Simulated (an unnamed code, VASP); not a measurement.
# What r²SCAN cost for Sr2V3O8

The system is a slab of composition Sr2V3O8. A relaxation of the atoms at the r²SCAN level (13 atoms, 10×10×1 k mesh) took 2.0 min in the unnamed code, on 4 threads of an Intel Xeon 6975P-C (Granite Rapids).

Starting cell: 13 atoms, edges of 3.829, 3.829 and 21.659 Å, angles of 90°. Relaxation of the atoms, run with the unnamed code. Further output: fields on a grid. Settings: plane waves to 500 eV with PAW (an earlier set); a 10×10×1 k mesh; no spin polarisation. r²SCAN took 2.0 min on 4 threads of an Intel Xeon 6975P-C (Granite Rapids). Result: no gap.

Another structure of this composition, at the start: 13 atoms, edges of 3.820, 3.820 and 21.640 Å, angles of 90°. Relaxation of the atoms, computed with VASP 6.6.1. Settings: plane waves to 520 eV with PAW (O, Sr_sv, V_sv); a 10×10×1 k mesh; no spin polarisation; PBE. Result: no gap.

The r²SCAN run was launched with `dft run input.yaml --threads 4 --pin off --max-ram 12288MiB --backend cpu --events-out ev --progress --plain --runs-dir out`.

Each time is the wall time of a single run on a host shared with other jobs, which makes it rough. The unnamed code was a development build of December 2026, and later builds may differ in speed. The results hold for the settings shown, and need not be converged.
